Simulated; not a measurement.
# Timings for C2H3F3Ge: HF and r²SCAN

C2H3F3Ge has 9 atoms, and is taken here as neutral and with spin multiplicity 1. A run at the r²SCAN-D4/def2-SVP level (117 basis functions) took 1.9 s, on 2 threads of an Intel Xeon Platinum 8259CL (Cascade Lake). Every run below took under ten seconds.

Neighbour distances: Ge–F 1.83 Å, C–F 1.37 Å, C–C 1.31 Å, C–H 1.07 to 1.08 Å. No bond of normal length joins C2H3F and GeF2, which come within 2.60 Å. Single points, computed with an electronic-structure code. Hardware for each run: 2 threads of an Intel Xeon Platinum 8259CL (Cascade Lake).

| Method | Basis | Energy (hartree) | HOMO–LUMO gap (eV) | Wall time | Notes |
| --- | --- | --- | --- | --- | --- |
| r²SCAN-D4 | def2-SVP (117 functions) | −2453.85492 | 4.31 | 1.9 s | no search from other starts |
| HF | STO-3G (46 functions) | −2422.34235 | – | 0.44 s |  |

No ratio is drawn from the two times, since the runs differ in settings.

The r²SCAN-D4/def2-SVP run was launched with `dft run input.yaml --threads 2 --pin off --max-ram 5220MiB --events-out events.jsonl --progress --plain --runs-dir runs`.

Each time is the wall time of a single run on a host shared with other jobs, which makes it rough. The times of the program are those of a development build of December 2026. Unless noted, its times include a search for a lower state from other starts. The results hold for the settings shown, and need not be converged.
